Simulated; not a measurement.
What PBE and CCSD(T) cost for C4H5NO

C4H5NO (SMILES C#CNC(C)=O) has 11 atoms, and is taken here as neutral and with spin multiplicity 1. A run at the CCSD(T)/def2-TZVPP level (256 basis functions) needed 3.4 min, on 4 threads of an Arm Neoverse V1. Every run below took under five minutes.

Neighbour distances include: C–O 1.20 Å, C–N 1.34 to 1.39 Å, C–C 1.20 to 1.50 Å, N–H 1.01 Å. Single points, computed with an electronic-structure code. Each run used 4 threads of an Arm Neoverse V1.

Method     Basis                       Energy (hartree)  Correlation energy (hartree)  HOMO–LUMO gap (eV)  Dipole (D)  Wall time  Notes
PBE-D4     def2-TZVPP (256 functions)  −285.12405        –                             4.71                3.64        2.6 s      also forces
r²SCAN-D4  def2-TZVPP (256 functions)  −285.30048        –                             5.16                3.75        4.3 s      also forces
PBE0-D4    def2-TZVPP (256 functions)  −285.13206        –                             6.92                –           2.6 s
ωB97M-V    def2-TZVPP (256 functions)  −285.35520        –                             11.16               3.79        11 s       also forces
ωB97X-V    def2-TZVPP (256 functions)  −285.36740        –                             11.49               –           7.0 s
B2PLYP     def2-TZVPP (256 functions)  −285.23325        –                             –                   –           6.0 s      6 frozen orbitals
MP2        def2-QZVPP (492 functions)  −284.89307        −1.13187                      –                   –           24 s       6 frozen orbitals
CCSD(T)    def2-TZVPP (256 functions)  −284.87998        −1.13132                      –                   –           3.4 min    6 frozen orbitals

At the same numerical settings on the same kind of machine, r²SCAN-D4/def2-TZVPP took about 1.6 times as long as PBE-D4/def2-TZVPP, and ωB97M-V/def2-TZVPP about 4.0 times. No ratio to PBE-D4/def2-TZVPP is drawn for the other higher levels, since the runs differ in settings.

The CCSD(T)/def2-TZVPP run was launched with:
    dft run in.yaml --threads 4 --pin off --events-out ev --progress --plain --max-ram 10444MiB

Each time is the wall time of a single run on a shared host, where other jobs can slow it. The program was a development build of December 2026, and later builds may differ in speed. Unless noted, its times include a search for a lower state from other starts. Results belong to these settings; their convergence is not shown here.
